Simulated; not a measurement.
# Timings for C6H6N2O: r²SCAN, CCSD(T) and more

C6H6N2O (SMILES N#CC=C1CNC(=O)C1) has 15 atoms, and is taken here as neutral and with spin multiplicity 1. A run at the CCSD(T)/def2-SVP level (156 basis functions) needed 66 s, on 4 threads of an Arm Neoverse V1. Every run below took under five minutes.

Neighbour distances include: C–O 1.21 Å, C–N 1.16 to 1.45 Å, C–C 1.34 to 1.53 Å, N–H 1.01 Å. Single points, computed with an electronic-structure code. Each run used 4 threads of an Arm Neoverse V1.
- MP2 (def2-TZVPP, 363 functions; 9 frozen orbitals): 14 s; energy −416.17210 hartree, correlation energy −1.55763 hartree
- CCSD(T) (def2-SVP, 156 functions; 9 frozen orbitals): 66 s; energy −415.51309 hartree, correlation energy −1.37087 hartree

No cost ratio is given, since the runs differ in settings.

Another geometry was used too. Neighbour distances include: C–O 1.20 Å, C–N 1.15 to 1.44 Å, C–C 1.33 to 1.52 Å, N–H 1.01 Å. Single point, run with an electronic-structure code. Settings: def2-SVP (156 functions); no search from other starts. r²SCAN-D4 took 2.4 s on 4 threads of an Arm Neoverse V1. Result: energy −416.41987 hartree.

The CCSD(T)/def2-SVP run was launched with `dft run input.yaml --threads 4 --pin off --max-ram 7830MiB --events-out events.jsonl --progress --plain --runs-dir runs`.

Times are wall-clock times, each measured once on a shared host, where other jobs can slow it. The times of the program are those of a development build of December 2026. Unless noted, its times include a search for a lower state from other starts. The results hold for the settings shown, and need not be converged.
